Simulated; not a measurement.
# How long does r²SCAN take for C4H5NO3S?

C4H5NO3S (SMILES O=[SH]c1coc(CO)n1) has 14 atoms, and is taken here as neutral and with spin multiplicity 1. A run at the r²SCAN-D4/def2-SVP level (155 basis functions) finished in 2.0 s, on 4 threads of an Intel Xeon Platinum 8259CL (Cascade Lake).

Neighbour distances include: S–O 1.46 Å, C–S 1.80 Å, C–O 1.34 to 1.40 Å, C–N 1.30 to 1.37 Å. Single points, run with an electronic-structure code. Each one ran with 4 threads of an Intel Xeon Platinum 8259CL (Cascade Lake).

| Method | Basis | Energy (hartree) | Wall time | Notes |
| --- | --- | --- | --- | --- |
| r²SCAN-D4 | def2-SVP (155 functions) | −833.24597 | 2.0 s | no search from other starts |
| HF | STO-3G (54 functions) | −820.74508 | 0.34 s |  |

No cost ratio is given, since the runs differ in settings.

The r²SCAN-D4/def2-SVP run was launched with `dft run input.yaml --threads 4 --pin off --max-ram 7830MiB --events-out events.jsonl --progress --plain --runs-dir runs`.

Each time is the wall time of a single run on a shared host, where other jobs can slow it. The program was a development build of December 2026, and later builds may differ in speed. Unless noted, its times include a search for a lower state from other starts. The results hold for the settings shown, and need not be converged.
